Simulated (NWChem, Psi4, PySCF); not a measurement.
Timings for BHSClF: PBE, CCSD and more

BHSClF (SMILES FB(S)Cl) has 5 atoms, and is taken here as neutral and with spin multiplicity 1. A run at the CCSD/def2-SVPD level (105 basis functions) needed 26 s in Psi4, on 1 thread of an Intel Xeon 6975P-C (Granite Rapids).

Neighbour distances: B–Cl 1.75 Å, B–S 1.79 Å, B–F 1.32 Å, S–H 1.34 Å. Single points, computed with Psi4 1.11.

Method  Basis                      Energy (hartree)  Correlation energy (hartree)  HOMO–LUMO gap (eV)  Dipole (D)  Wall time  Hardware                                       Notes
revPBE  def2-SVPD (105 functions)  −983.27212        –                             5.52                1.19        16 s       1 thread, Intel Xeon 6975P-C (Granite Rapids)  also forces
r²SCAN  def2-SVPD (105 functions)  −983.35888        –                             6.14                1.23        21 s       1 thread, Intel Xeon 6975P-C (Granite Rapids)
HF      def2-SVP (69 functions)    −981.50341        –                             14.67               1.27        3.6 s      1 thread, Intel Xeon 6975P-C (Granite Rapids)  also forces
B3LYP   def2-SVPD (105 functions)  −983.50502        –                             7.19                1.20        14 s       1 thread, AMD EPYC 9R45 (Zen 5)                also forces
PBE0    def2-SVPD (105 functions)  −983.05326        –                             7.65                1.23        14 s       1 thread, AMD EPYC 9R45 (Zen 5)                also forces
CCSD    def2-SVPD (105 functions)  −982.11044        −0.59199                      –                   –           26 s       1 thread, Intel Xeon 6975P-C (Granite Rapids)  12 frozen orbitals

No ratio to revPBE/def2-SVPD is drawn for the higher levels, since the runs differ in hardware or settings.

The geometry is the same as above. Single points, computed with PySCF 2.14.0.

Method     Basis                            Energy (hartree)  HOMO–LUMO gap (eV)  Dipole (D)  Hardware
TPSSh      6-31G* (66 functions)            −983.79924        6.79                1.45        1 thread, Intel Xeon Platinum 8488C (Sapphire Rapids)
G₀W₀@BLYP  6-311++G(2d,2p) (134 functions)  –                 11.12               –           1 thread, Arm Neoverse V1

The GW gap is that between quasiparticle levels.

The geometry is the same as above. Single points, computed with NWChem 7.3.0.

Method         Basis                            Energy (hartree)  Correlation energy (hartree)  Dipole (D)  Hardware                                               Notes
PBE-D3(BJ)     6-311+G** (110 functions)        −983.38532        –                             1.32        1 thread, Intel Xeon 6975P-C (Granite Rapids)
r²SCAN-D3(BJ)  STO-3G                           −972.58854        –                             –           1 thread, Intel Xeon 6975P-C (Granite Rapids)
M06-2X         6-311++G(2d,2p) (134 functions)  −983.81051        –                             1.24        1 thread, AMD EPYC 9R14 (Zen 4)
MP2            3-21G (46 functions)             −977.28175        −0.27534                      –           1 thread, Intel Xeon Platinum 8488C (Sapphire Rapids)  12 frozen orbitals

No ratio to PBE-D3(BJ)/6-311+G** is drawn for r²SCAN-D3(BJ)/STO-3G, M06-2X/6-311++G(2d,2p) or MP2/3-21G, since the runs differ in hardware or settings.

The CCSD/def2-SVPD run was launched with:
    python bclfhs.py

Each time is the wall time of a single run on a shared host, where other jobs can slow it. The results hold for the settings shown, and need not be converged.
